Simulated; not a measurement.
# How long does CCSD(T) take for AlBSiH3OF?

AlBSiH3OF has 8 atoms, and is taken here as neutral and with spin multiplicity 1. A run at the CCSD(T)/def2-SVP level (93 basis functions) took 7.5 s, on 1 thread of an Arm Neoverse V1. Every run below took under a minute.

Neighbour distances include: Al–Si 2.39 Å, Al–F 1.66 Å, Al–O 1.78 Å, B–Si 2.09 Å. Single points, computed with an electronic-structure code. Each run used 1 thread of an Arm Neoverse V1.

| Method | Basis | Energy (hartree) | Correlation energy (hartree) | HOMO–LUMO gap (eV) | Dipole (D) | Wall time | Notes |
| --- | --- | --- | --- | --- | --- | --- | --- |
| PBE0 | def2-TZVPD (230 functions) | −733.43578 | – | 5.47 | 1.67 | 14 s | also forces |
| MP2 | def2-TZVPP (219 functions) | −732.59528 | −0.76963 | – | – | 7.8 s | 13 frozen orbitals |
| CCSD(T) | def2-SVP (93 functions) | −732.04308 | −0.65527 | – | – | 7.5 s | 13 frozen orbitals |

No ratio to PBE0/def2-TZVPD is drawn for MP2/def2-TZVPP or CCSD(T)/def2-SVP, since the runs differ in settings.

Another geometry was used too. Neighbour distances include: Al–Si 2.45 Å, Al–F 1.66 Å, Al–O 1.78 Å, B–Si 2.01 Å. Single point, run with an electronic-structure code. Settings: def2-SVP (93 functions); no search from other starts. r²SCAN-D4 took 3.3 s on 1 thread of an Arm Neoverse V1. Result: energy −733.30031 hartree, HOMO–LUMO gap 4.20 eV.

The CCSD(T)/def2-SVP run was launched with `dft run input.yaml --threads 1 --pin off --max-ram 2610MiB --events-out events.jsonl --progress --plain --runs-dir runs`.

Each time is the wall time of a single run on a host shared with other jobs, which makes it rough. The program was a development build of December 2026, and later builds may differ in speed. Unless noted, its times include a search for a lower state from other starts. The results hold for the settings shown, and need not be converged.
